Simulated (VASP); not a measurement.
# Timings for Sr2Tl2: PBEsol and r²SCAN

The system is a slab of composition Sr2Tl2. A run at the r²SCAN level (4 atoms, 7×7×1 k mesh) finished in 15 min in VASP, with 1 MPI rank on an AMD EPYC 9R45 (Zen 5).

Cell: 4 atoms, edges of 4.067, 4.067 and 23.101 Å, angles of 90°. Single point with forces and stress, computed with VASP 6.6.1. Settings: plane waves to 520 eV with PAW (Sr_sv, Tl_d); a 7×7×1 k mesh; no spin polarisation. r²SCAN took 15 min with 1 MPI rank on an AMD EPYC 9R45 (Zen 5). Result: no gap, largest force 0.062 eV/Å.

The time of r²SCAN includes a first step with PBE, which took 77 s.

Another structure of this composition: 4 atoms, edges of 4.021, 5.687 and 17.844 Å, angles of 90°. Single point with forces and stress, computed with VASP 6.6.1. Settings: plane waves to 400 eV with PAW (Sr_sv, Tl_d); a 14×9×1 k mesh; no spin polarisation. PBEsol took 8.8 min with 1 MPI rank on an Intel Xeon. Result: no gap, largest force 0.281 eV/Å.

Each step of the r²SCAN run was launched with `mpirun -np 1 vasp_std > vasp.out`.

Times are wall-clock times, each measured once on a host shared with other jobs, which makes it rough. Results belong to these settings; their convergence is not shown here.
